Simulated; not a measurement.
# How long does CCSD(T) take for C8H16O2?

C8H16O2 (SMILES CCCCC(=O)OCCC) has 26 atoms, and is taken here as neutral and with spin multiplicity 1. A run at the CCSD(T)/def2-TZVPP level (534 basis functions) finished in 77 s, on one NVIDIA H100 GPU and 4 threads of an AMD EPYC 7R13 (Zen 3). Every run below took under five minutes.

Neighbour distances: C–O 1.20 to 1.43 Å, C–C 1.51 to 1.52 Å, C–H 1.09 to 1.10 Å. Single points, run with an electronic-structure code. Each run used one NVIDIA H100 GPU and 4 threads of an AMD EPYC 7R13 (Zen 3).

| Method | Basis | Energy (hartree) | Correlation energy (hartree) | HOMO–LUMO gap (eV) | Dipole (D) | Wall time | Notes |
| --- | --- | --- | --- | --- | --- | --- | --- |
| LDA | def2-TZVPP (534 functions) | −461.10588 | – | 5.45 | – | 4.4 s |  |
| BLYP-D4 | def2-TZVPP (534 functions) | −464.97784 | – | 5.50 | – | 4.5 s |  |
| B97M-V | def2-TZVPP (534 functions) | −465.10933 | – | 6.33 | – | 10 s |  |
| r²SCAN-D4 | def2-TZVPP (534 functions) | −464.87818 | – | 6.10 | 1.62 | 7.0 s | also forces |
| CAM-B3LYP-D4 | def2-TZVPP (534 functions) | −464.92935 | – | 10.88 | – | 2.5 s |  |
| HSE06-D4 | def2-TZVPP (534 functions) | −464.58383 | – | 7.46 | – | 3.3 s |  |
| PBE0-D4 | def2-TZVPP (534 functions) | −464.61157 | – | 8.26 | – | 7.5 s |  |
| PBE-QIDH | def2-TZVPP (534 functions) | −464.53228 | – | – | – | 4.0 s | 10 frozen orbitals |
| MP2 | def2-QZVPP (1050 functions) | −464.17828 | −1.96248 | – | – | 7.0 s | 10 frozen orbitals |
| RPA@PBE | def2-TZVPP (534 functions) | −465.08890 | −3.00043 | – | – | 4.1 s | 10 frozen orbitals |
| CCSD(T) | def2-TZVPP (534 functions) | −464.19076 | −1.99613 | – | – | 77 s | 10 frozen orbitals |

No ratio to LDA/def2-TZVPP is drawn for the higher levels, because of different settings or a GPU on a shared host.

The CCSD(T)/def2-TZVPP run was launched with `dft run in.yaml --threads 4 --pin off --events-out ev --progress --plain --max-ram 63488MiB --backend cuda --devices 0, --max-vram 37GiB`.

Times are wall-clock times, each measured once on a host shared with other jobs, which makes it rough. Other jobs may have used the GPU too. The program was a development build of December 2026, and later builds may differ in speed. Unless noted, its times include a search for a lower state from other starts. Results belong to these settings; their convergence is not shown here.
